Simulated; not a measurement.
W2B2 at 7 levels of theory: results, times and hardware

W2B2 has 4 atoms, and is taken here as neutral and with spin multiplicity 5, which need not be its ground state. A run at the RPA@PBE/def2-TZVP level (142 basis functions) took 4.5 s, on 4 threads of an Arm Neoverse V2, building on an earlier run. Every run below took under a minute.

Neighbour distances: W–W 2.39 Å, W–B 2.04 Å. Single points, computed with an electronic-structure code. Settings: def2-TZVP (142 functions); unrestricted; no search from other starts; core potential; started from an earlier run. Each one ran with 4 threads of an Arm Neoverse V2.

Method      Energy (hartree)  Correlation energy (hartree)  Wall time  Notes
PBE-D4      −183.67434        –                             2.9 s
B97M-V      −183.64968        –                             13 s
r²SCAN-D4   −183.68885        –                             6.5 s
HSE06-D4    −183.54709        –                             3.8 s
PBE0-D4     −183.54960        –                             3.4 s
r²SCAN0-D4  −183.54981        –                             17 s
RPA@PBE     −183.14727        −1.38067                      4.5 s      2 frozen orbitals

No ratio to PBE-D4 is drawn for the higher levels, because of a start from an earlier run.

The RPA@PBE run was launched with:
    dft run in.yaml --threads 4 --pin off --events-out ev --progress --plain --max-ram 3916MiB

Times are wall-clock times, each measured once on a host shared with other jobs, which makes it rough. The program was a development build of December 2026, and later builds may differ in speed. The results hold for the settings shown, and need not be converged.
